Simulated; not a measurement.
# AlSi2NH4 at 2 levels of theory: results, times and hardware

AlSi2NH4 has 8 atoms, and is taken here as neutral and with spin multiplicity 1. A run at the r²SCAN-D4/def2-SVP level (88 basis functions) finished in 1.2 s, on 1 thread of an Intel Xeon 6975P-C (Granite Rapids). Every run below took under ten seconds.

Neighbour distances: Al–Si 2.40 Å, Si–N 1.62 to 1.70 Å, Si–H 1.46 Å, Al–H 1.58 to 1.60 Å. Single points, run with an electronic-structure code. Each run used 1 thread of an Intel Xeon 6975P-C (Granite Rapids).

| Method | Basis | Energy (hartree) | HOMO–LUMO gap (eV) | Wall time | Notes |
| --- | --- | --- | --- | --- | --- |
| r²SCAN-D4 | def2-SVP (88 functions) | −878.06926 | 0.96 | 1.2 s | no search from other starts |
| HF | STO-3G (36 functions) | −866.13154 | – | 0.18 s |  |

No ratio is drawn from the two times, since the runs differ in settings.

The r²SCAN-D4/def2-SVP run was launched with `dft run input.yaml --threads 1 --pin off --max-ram 2610MiB --events-out events.jsonl --progress --plain --runs-dir runs`.

Each time is the wall time of a single run on a host shared with other jobs, which makes it rough. The program was a development build of December 2026, and later builds may differ in speed. Unless noted, its times include a search for a lower state from other starts. Results belong to these settings; their convergence is not shown here.
